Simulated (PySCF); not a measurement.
# Timings for GaSiH3OClF: HF, PBE0 and more

GaSiH3OClF has 8 atoms, and is taken here as neutral and with spin multiplicity 1. A run at the PBE0/def2-SVP level (111 basis functions) needed 52 s in PySCF, on 1 thread of an Arm Neoverse V2. Every run below took under a minute.

Neighbour distances include: Ga–Si 2.40 Å, Ga–O 2.05 Å, Si–Cl 2.02 Å, Si–F 1.63 Å. Single points with forces, computed with PySCF 2.14.0. Each run used 1 thread of an Arm Neoverse V2.
- HF (def2-SVP, 111 functions): 11 s; energy −2847.22248 hartree, HOMO–LUMO gap 12.17 eV, dipole 1.07 D
- B3LYP (6-31G*, 109 functions; Cartesian functions): 56 s; energy −2851.30116 hartree, HOMO–LUMO gap 5.84 eV, dipole 1.16 D
- PBE0 (def2-SVP, 111 functions): 52 s; energy −2850.21758 hartree, HOMO–LUMO gap 6.33 eV, dipole 1.07 D

On like hardware and at like settings, PBE0/def2-SVP took about 4.7 times as long as HF/def2-SVP. No ratio to HF/def2-SVP is drawn for B3LYP/6-31G*, since the runs differ in settings.

The PBE0/def2-SVP run was launched with `OMP_NUM_THREADS=1 python run.py`.

Times are wall-clock times, each measured once on a host shared with other jobs, which makes it rough. Results belong to these settings; their convergence is not shown here.
